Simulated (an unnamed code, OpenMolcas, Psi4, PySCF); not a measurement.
# How long does CCSD(T) take for CH5BO?

CH5BO (SMILES BOC) has 8 atoms, and is taken here as neutral and with spin multiplicity 1. A run at the CCSD(T)/def2-TZVPP level (163 basis functions) took 11 s in the unnamed code, on 4 threads of an Arm Neoverse V1.

Neighbour distances: C–O 1.41 Å, B–O 1.34 Å, C–H 1.09 Å, B–H 1.20 Å. Single points, run with the unnamed code. Each one ran with 4 threads of an Arm Neoverse V1.

| Method | Basis | Energy (hartree) | Correlation energy (hartree) | HOMO–LUMO gap (eV) | Dipole (D) | Wall time | Notes |
| --- | --- | --- | --- | --- | --- | --- | --- |
| LDA | def2-TZVPP (163 functions) | −140.03183 | – | 5.56 | – | 0.55 s |  |
| BLYP-D4 | def2-TZVPP (163 functions) | −141.21819 | – | 5.82 | – | 0.80 s |  |
| B97M-V | def2-TZVPP (163 functions) | −141.24664 | – | 6.47 | – | 2.9 s |  |
| r²SCAN-D4 | def2-TZVPP (163 functions) | −141.17687 | – | 6.49 | 1.67 | 1.8 s | also forces |
| HSE06-D4 | def2-TZVPP (163 functions) | −141.08376 | – | 7.46 | – | 1.1 s |  |
| LC-ωPBE | def2-TZVPP (163 functions) | −141.17188 | – | 13.34 | – | 0.95 s |  |
| PBE0-D4 | def2-TZVPP (163 functions) | −141.09202 | – | 8.25 | – | 1.0 s |  |
| B2PLYP | def2-TZVPP (163 functions) | −141.14668 | – | – | – | 1.5 s | 3 frozen orbitals |
| MP2 | def2-QZVPP (321 functions) | −140.96908 | −0.55545 | – | – | 5.0 s | 3 frozen orbitals |
| RPA@PBE | def2-TZVPP (163 functions) | −141.24618 | −0.87248 | – | – | 1.6 s | 3 frozen orbitals |
| CCSD(T) | def2-TZVPP (163 functions) | −140.97366 | −0.56724 | – | – | 11 s | 3 frozen orbitals |

On like hardware and at like settings, B2PLYP/def2-TZVPP took about 0.52 times as long as B97M-V/def2-TZVPP, RPA@PBE/def2-TZVPP about 0.58 times and CCSD(T)/def2-TZVPP about 3.7 times. A ratio under one can come from fewer iterations or a quieter host. No ratio to B97M-V/def2-TZVPP is drawn for LC-ωPBE/def2-TZVPP or MP2/def2-QZVPP, because of different settings or a very short run.

Another geometry was used too. Neighbour distances: C–O 1.40 Å, B–O 1.32 Å, C–H 1.09 Å, B–H 1.17 to 1.18 Å. Single points, computed with Psi4 1.11.

| Method | Basis | Energy (hartree) | Correlation energy (hartree) | HOMO–LUMO gap (eV) | Dipole (D) | Hardware | Notes |
| --- | --- | --- | --- | --- | --- | --- | --- |
| PBE | def2-SVP (67 functions) | −140.90650 | – | 5.83 | 1.93 | 1 thread, Intel Xeon Platinum 8488C (Sapphire Rapids) | also forces |
| r²SCAN | aug-cc-pVDZ (114 functions) | −141.12880 | – | 6.42 | 1.71 | 1 thread, Intel Xeon 6975P-C (Granite Rapids) | also forces |
| HF | aug-cc-pVDZ (114 functions) | −140.36010 | – | 13.21 | 1.64 | 1 thread, Intel Xeon Platinum 8259CL (Cascade Lake) | also forces |
| PBE0 | aug-cc-pVDZ (114 functions) | −141.04428 | – | 8.08 | 1.70 | 1 thread, Intel Xeon 6975P-C (Granite Rapids) |  |
| PBE0-2 | pcseg-2 (160 functions) | −141.04062 | – | – | – | 1 thread, AMD EPYC 7R43 (Zen 3) | no frozen orbitals; density fitting with cc-pvtz-jkfit; density fitting for correlation |
| MP2 | aug-cc-pVDZ (114 functions) | −140.79591 | −0.43582 | – | – | 1 thread, Intel Xeon Platinum 8259CL (Cascade Lake) | 3 frozen orbitals |
| MP3 | aug-cc-pVDZ (114 functions) | −140.82282 | −0.46272 | – | – | 1 thread, Intel Xeon at 2.7 GHz | 3 frozen orbitals |

No ratio to PBE/def2-SVP is drawn for the higher levels, since the runs differ in hardware and settings.

Another geometry was used too. Neighbour distances: C–O 1.41 Å, B–O 1.34 Å, C–H 1.10 Å, B–H 1.21 to 1.22 Å. NMR calculations, run with PySCF 2.14.0 (with in-house routines). Settings: pcSseg-2 (178 functions); density fitting. Hardware for each run: 1 thread of an Arm Neoverse V1.

| Method | Mean C shielding (ppm) | Mean H shielding (ppm) | HOMO–LUMO gap (eV) |
| --- | --- | --- | --- |
| PBE | 111.3 | 26.59 | 5.69 |
| PBE0 | 118.5 | 26.79 | 8.15 |

Neighbour distances: C–O 1.40 Å, B–O 1.32 Å, C–H 1.09 Å, B–H 1.17 to 1.18 Å. Single points, computed with OpenMolcas 26.06. Hardware for each run: 1 thread of an Arm Neoverse V2.

| Method | Basis | Energy (hartree) | Correlation energy (hartree) | HOMO–LUMO gap (eV) | Dipole (D) | Notes |
| --- | --- | --- | --- | --- | --- | --- |
| BLYP | aug-cc-pVDZ (114 functions) | −141.15806 | – | 5.71 | 1.73 | also forces |
| HF | def2-SVP (67 functions) | −140.24121 | – | 15.83 | 1.84 | also forces |
| PBE0 | def2-SVP (67 functions) | −140.92593 | – | 8.41 | 1.90 | also forces |
| MP2 | jul-cc-pV(D+d)Z (94 functions) | −140.79168 | −0.43266 | – | – | 3 frozen orbitals; also forces |
| CCSD(T) | 6-31G* (52 functions) | −140.76396 | −0.41985 | – | – | 3 frozen orbitals |

The CCSD(T)/def2-TZVPP run was launched with `dft run in.yaml --threads 4 --pin off --events-out ev --progress --plain --max-ram 10444MiB`.

Each time is the wall time of a single run on a host shared with other jobs, which makes it rough. The unnamed code was a development build of December 2026, and later builds may differ in speed. Unless noted, its times include a search for a lower state from other starts. The results hold for the settings shown, and need not be converged.
